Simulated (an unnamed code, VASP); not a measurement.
# How long does r²SCAN take for Rb3MoAs3?

The system is a crystal of composition Rb3MoAs3. A relaxation of cell and atoms at the r²SCAN+rVV10 level (7 atoms, 4×4×4 k mesh) took 2.1 min in the unnamed code, on 4 threads of an Arm Neoverse V1.

Starting cell: 7 atoms, space group R3m, edges of 6.649 Å, angles of 108.4°, 33.56 Å³ per atom. Relaxation of cell and atoms, run with the unnamed code. Further output: fields on a grid. Settings: plane waves to 500 eV with PAW; a 4×4×4 k mesh; no spin polarisation. r²SCAN+rVV10 took 2.1 min on 4 threads of an Arm Neoverse V1. Result: relaxed volume 34.44 Å³/atom, no gap.

The cell is the same as at the start above. Single point with forces and stress, computed with VASP 6.6.1. Settings: plane waves to 500 eV with PAW (As, Mo_sv, Rb_sv); a 4×4×4 k mesh; no spin polarisation; PBEsol. Result: no gap, pressure 0.1 GPa, largest force 0.034 eV/Å.

The r²SCAN+rVV10 run was launched with `dft run input.yaml --threads 4 --pin off --max-ram 4608MiB --backend cpu --events-out ev --progress --plain --runs-dir out`.

Times are wall-clock times, each measured once on a shared host, where other jobs can slow it. The times of the unnamed code are those of a development build of December 2026. Results belong to these settings; their convergence is not shown here.
